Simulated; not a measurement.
# How long does r²SCAN take for CH2AlSeSi?

CH2AlSeSi (SMILES [Se][Al]1[CH]=[SiH]1) has 6 atoms, and is taken here as neutral and with spin multiplicity 2. A run at the r²SCAN-D4/def2-SVP level (92 basis functions) took 3.3 s, on 2 threads of an Arm Neoverse V2. Every run below took under ten seconds.

Neighbour distances include: Al–Se 2.20 Å, Al–Si 2.58 Å, Si–C 1.80 Å, Al–C 1.98 Å. Single points, computed with an electronic-structure code. Settings: unrestricted. Each run used 2 threads of an Arm Neoverse V2.

| Method | Basis | Energy (hartree) | Wall time | Notes |
| --- | --- | --- | --- | --- |
| r²SCAN-D4 | def2-SVP (92 functions) | −2972.15124 | 3.3 s | no search from other starts |
| HF | STO-3G (43 functions) | −2936.59840 | 1.7 s |  |

No ratio is drawn from the two times, since the runs differ in settings. ⟨S²⟩ of the unrestricted determinant reaches 1.47, against 0.75 for a pure spin state.

The r²SCAN-D4/def2-SVP run was launched with `dft run input.yaml --threads 2 --pin off --max-ram 4350MiB --events-out events.jsonl --progress --plain --runs-dir runs`.

Times are wall-clock times, each measured once on a shared host, where other jobs can slow it. The times of the program are those of a development build of December 2026. Unless noted, its times include a search for a lower state from other starts. Results belong to these settings; their convergence is not shown here.
